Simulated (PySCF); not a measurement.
# How long does PBE0 take for C4H4F3O?

C4H4F3O (SMILES [O-]C1CC1C(F)(F)F) has 12 atoms, and is taken here with a charge of −1 and with spin multiplicity 1. An NMR calculation at the PBE0/pcSseg-1 level (156 basis functions) took 22 s in PySCF, on 1 thread of an Arm Neoverse V2. Every run below took under a minute.

Neighbour distances: C–F 1.35 to 1.41 Å, C–O 1.26 Å, C–C 1.45 to 1.63 Å, C–H 1.08 to 1.12 Å. NMR calculations with field gradients, computed with PySCF 2.14.0 (with in-house routines). Settings: pcSseg-1 (156 functions); density fitting. Each run used 1 thread of an Arm Neoverse V2.

| Method | Mean C shielding (ppm) | Mean H shielding (ppm) | HOMO–LUMO gap (eV) | Wall time | Notes |
| --- | --- | --- | --- | --- | --- |
| BP86 | 114.0 | 30.11 | 4.31 | 25 s | also a triplet excitation |
| PBE0 | 121.0 | 30.22 | 6.26 | 22 s | also fields on a grid |

No ratio is drawn from the two times, since the runs differ in settings.

Times are wall-clock times, each measured once on a host shared with other jobs, which makes it rough. The results hold for the settings shown, and need not be converged.
